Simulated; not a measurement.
# BaTlN: results and run times by method

The system is a crystal of composition BaTlN. A run at the r²SCAN level (6 atoms, 8×8×4 k mesh) needed 15 s, on 1 thread of an Intel Xeon 6975P-C (Granite Rapids).

Cell: 6 atoms, space group P4/nmm, edges of 4.202, 4.202 and 8.697 Å, angles of 90°, 25.59 Å³ per atom. Single points with forces and stress, computed with an electronic-structure code. Settings: an 8×8×4 k mesh; no spin polarisation. Each one ran with 1 thread of an Intel Xeon 6975P-C (Granite Rapids).
- PBE (plane waves to 420 eV with PAW; also bands on a path, DOS, Bader charges, populations and fields on a grid): 55 s; no gap, pressure 0.0 GPa, largest force 0.009 eV/Å
- r²SCAN (plane waves to 500 eV with PAW): 15 s; no gap, pressure −1.1 GPa, largest force 0.261 eV/Å

No ratio is drawn from the two times, since the runs differ in settings.

The r²SCAN run was launched with `dft run input.yaml --threads 1 --pin off --max-ram 2560MiB --backend cpu --events-out ev --progress --plain --runs-dir out`.

Each time is the wall time of a single run on a shared host, where other jobs can slow it. The program was a development build of December 2026, and later builds may differ in speed. The results hold for the settings shown, and need not be converged.
